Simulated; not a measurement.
Timings for BaCd2Te3: PBE and r²SCAN

The system is a crystal of composition BaCd2Te3. A run at the r²SCAN level (6 atoms, 8×8×8 k mesh) finished in 39 s, on 2 threads of an Arm Neoverse V2.

Cell: 6 atoms, space group I4/mmm, edges of 9.828 Å, angles of 152.3°, 152.3° and 39.6°, 34.10 Å³ per atom. Single points with forces, stress and bands on a path, computed with an electronic-structure code. Settings: an 8×8×8 k mesh; no spin polarisation. Each run used 2 threads of an Arm Neoverse V2.

Method  Basis        Gap (eV)  Pressure (GPa)  Largest force (eV/Å)  Wall time
PBE     PAW, 420 eV  none      0.6             0.076                 19 s
r²SCAN  PAW, 500 eV  0.19      0.0             0.005                 39 s

No ratio is drawn from the two times, since the runs differ in settings.

The r²SCAN run was launched with:
    dft run input.yaml --threads 2 --pin off --max-ram 3686MiB --backend cpu --events-out ev --progress --plain --runs-dir out

Times are wall-clock times, each measured once on a shared host, where other jobs can slow it. The program was a development build of December 2026, and later builds may differ in speed. Gaps are read on the k mesh, which can miss the band edges. Results belong to these settings; their convergence is not shown here.
